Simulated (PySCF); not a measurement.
# The cost of calculations on C5H8F3OP

C5H8F3OP (SMILES COCP(C)C(F)=C(F)F) has 18 atoms, and is taken here as neutral and with spin multiplicity 1. An NMR calculation at the PBE0/pcSseg-1 level (217 basis functions) finished in 44 s in PySCF, on 1 thread of an Arm Neoverse V2.

Neighbour distances include: C–P 1.84 to 1.85 Å, C–F 1.31 to 1.34 Å, C–O 1.39 to 1.40 Å, C–C 1.33 Å. NMR calculations, run with PySCF 2.14.0 (with in-house routines). Settings: pcSseg-1 (217 functions); density fitting. Hardware for each run: 1 thread of an Arm Neoverse V2.
- CAM-B3LYP: 56 s; mean C shielding 93.7 ppm, mean H shielding 28.73 ppm, HOMO–LUMO gap 9.28 eV
- PBE0 (continuum solvent, dimethylsulfoxide): 44 s; mean C shielding 97.9 ppm, mean H shielding 28.51 ppm, HOMO–LUMO gap 6.92 eV

No cost ratio is given, since the runs differ in settings.

Times are wall-clock times, each measured once on a shared host, where other jobs can slow it. Results belong to these settings; their convergence is not shown here.
